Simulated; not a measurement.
C2H5ClF2Si: results and run times by method

C2H5ClF2Si (SMILES FC(F)(Cl)C[SiH3]) has 11 atoms, and is taken here as neutral and with spin multiplicity 1. A run at the CCSD(T)/def2-TZVPP level (278 basis functions) finished in 5.5 min, on 4 threads of an Arm Neoverse V1. Every run below took under ten minutes.

Neighbour distances include: C–Cl 1.79 Å, Si–C 1.90 Å, C–F 1.34 Å, C–C 1.50 Å. Single points, computed with an electronic-structure code. Each run used 4 threads of an Arm Neoverse V1.

Method     Basis                       Energy (hartree)  Correlation energy (hartree)  HOMO–LUMO gap (eV)  Dipole (D)  Wall time  Notes
PBE-D4     def2-TZVPP (278 functions)  −1028.12087       –                             6.73                1.93        3.1 s      also forces
r²SCAN-D4  def2-TZVPP (278 functions)  −1028.56409       –                             7.33                2.04        6.0 s      also forces
PBE0-D4    def2-TZVPP (278 functions)  −1028.19496       –                             9.23                –           4.1 s
ωB97M-V    def2-TZVPP (278 functions)  −1028.61522       –                             13.25               2.04        15 s       also forces
ωB97X-V    def2-TZVPP (278 functions)  −1028.54647       –                             13.80               –           10 s
B2PLYP     def2-TZVPP (278 functions)  −1028.31455       –                             –                   –           7.0 s      14 frozen orbitals
MP2        def2-QZVPP (518 functions)  −1027.38042       −1.24704                      –                   –           30 s       14 frozen orbitals
CCSD(T)    def2-TZVPP (278 functions)  −1027.34053       −1.24087                      –                   –           5.5 min    14 frozen orbitals

At the same numerical settings on the same kind of machine, r²SCAN-D4/def2-TZVPP took about 1.9 times as long as PBE-D4/def2-TZVPP, and ωB97M-V/def2-TZVPP about 4.8 times. No ratio to PBE-D4/def2-TZVPP is drawn for the other higher levels, since the runs differ in settings.

The CCSD(T)/def2-TZVPP run was launched with:
    dft run in.yaml --threads 4 --pin off --events-out ev --progress --plain --max-ram 10444MiB

Each time is the wall time of a single run on a host shared with other jobs, which makes it rough. The times of the program are those of a development build of December 2026. Unless noted, its times include a search for a lower state from other starts. Results belong to these settings; their convergence is not shown here.
